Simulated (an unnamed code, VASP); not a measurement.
# GaAl2N3 at 2 levels of theory: results, times and hardware

The system is a crystal of composition GaAl2N3. A relaxation of cell and atoms at the r²SCAN+rVV10 level (6 atoms, 6×6×6 k mesh) finished in 23 min in VASP, with 1 MPI rank on an Intel Xeon Platinum 8259CL (Cascade Lake).

Starting cell: 6 atoms, space group R-3m, edges of 4.105 Å, angles of 83.2°, 11.30 Å³ per atom. Relaxation of cell and atoms, run with VASP 6.6.1. Settings: plane waves to 600 eV with PAW (Al, Ga_d, N); a 6×6×6 k mesh; no spin polarisation. r²SCAN+rVV10 took 23 min with 1 MPI rank on an Intel Xeon Platinum 8259CL (Cascade Lake). Result: relaxed volume 11.41 Å³/atom, no gap.

The time of r²SCAN+rVV10 includes a first step with PBE, which took 45 s.

Starting cell: 6 atoms, space group R-3m, edges of 6.559 Å, angles of 36.9°, 15.15 Å³ per atom. Relaxation of cell and atoms, run with the unnamed code. Settings: plane waves to 420 eV with PAW; a 6×6×6 k mesh; no spin polarisation; PBE. Result: relaxed volume 13.46 Å³/atom, no gap.

Each step of the r²SCAN+rVV10 run was launched with `mpirun -np 1 vasp_std > vasp.out`.

Times are wall-clock times, each measured once on a shared host, where other jobs can slow it. The unnamed code was a development build of December 2026. The results hold for the settings shown, and need not be converged.
